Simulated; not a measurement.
# Timings for Mg3Al: PBE, CCSD(T) and more

Mg3Al has 4 atoms, and is taken here as neutral and with spin multiplicity 4, which need not be its ground state. A run at the CCSD(T)/def2-TZVPP level (138 basis functions) finished in 1.8 min, on 4 threads of an Arm Neoverse V1, building on an earlier run. Every run below took under five minutes.

Neighbour distances: Mg–Al 2.71 to 2.90 Å, Mg–Mg 2.84 to 3.12 Å. Single points, computed with an electronic-structure code. Settings: unrestricted; no search from other starts; started from an earlier run. Each run used 4 threads of an Arm Neoverse V1.

| Method | Basis | Energy (hartree) | Correlation energy (hartree) | Wall time | Notes |
| --- | --- | --- | --- | --- | --- |
| PBE-D4 | def2-TZVP (133 functions) | −842.11385 | – | 2.5 s |  |
| r²SCAN-D4 | def2-TZVP (133 functions) | −842.49927 | – | 7.5 s |  |
| BHLYP-D4 | def2-TZVP (133 functions) | −842.59305 | – | 7.0 s |  |
| PBE0-D4 | def2-TZVP (133 functions) | −842.18317 | – | 4.3 s |  |
| r²SCAN0-D4 | def2-TZVP (133 functions) | −842.47652 | – | 14 s |  |
| PBE-QIDH | def2-TZVP (133 functions) | −841.97001 | – | 6.0 s | 8 frozen orbitals |
| MP2 | def2-TZVP (133 functions) | −841.30280 | −0.61476 | 2.2 s | 8 frozen orbitals |
| RPA@PBE | def2-TZVP (133 functions) | −841.68283 | −1.03506 | 3.4 s | 8 frozen orbitals |
| CCSD(T) | def2-TZVPP (138 functions) | −841.37639 | −0.68829 | 1.8 min | 8 frozen orbitals |

No ratio to PBE-D4/def2-TZVP is drawn for the higher levels, because of different settings or a start from an earlier run. ⟨S²⟩ of the unrestricted determinant reaches 4.23, against 3.75 for a pure spin state. The T1 diagnostic reaches 0.055, so coupled cluster is less dependable here than usual.

The CCSD(T)/def2-TZVPP run was launched with `dft run in.yaml --threads 4 --pin off --events-out ev --progress --plain --max-ram 3916MiB`.

Times are wall-clock times, each measured once on a shared host, where other jobs can slow it. The times of the program are those of a development build of December 2026. The results hold for the settings shown, and need not be converged.
